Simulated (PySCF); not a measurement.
# How long does PBE0 take for C10H12O?

C10H12O (SMILES COc1cccc2c1CCC2) has 23 atoms, and is taken here as neutral and with spin multiplicity 1. An NMR calculation at the PBE0/pcSseg-1 level (247 basis functions) needed 26 s in PySCF, on 2 threads of an Intel Xeon 6975P-C (Granite Rapids). Every run below took under a minute.

Neighbour distances: C–O 1.35 to 1.40 Å, C–C 1.39 to 1.54 Å, C–H 1.09 to 1.11 Å. NMR calculations, computed with PySCF 2.14.0 (with in-house routines). Settings: pcSseg-1 (247 functions); density fitting. Each one ran with 2 threads of an Intel Xeon 6975P-C (Granite Rapids).

| Method | Mean C shielding (ppm) | Mean H shielding (ppm) | HOMO–LUMO gap (eV) | Wall time | Notes |
| --- | --- | --- | --- | --- | --- |
| KT3 | 92.9 | 27.48 | 4.48 | 32 s |  |
| PBE0 | 88.3 | 27.35 | 6.32 | 26 s | also field gradients |

No cost ratio is given, since the runs differ in settings.

Each time is the wall time of a single run on a shared host, where other jobs can slow it. Results belong to these settings; their convergence is not shown here.
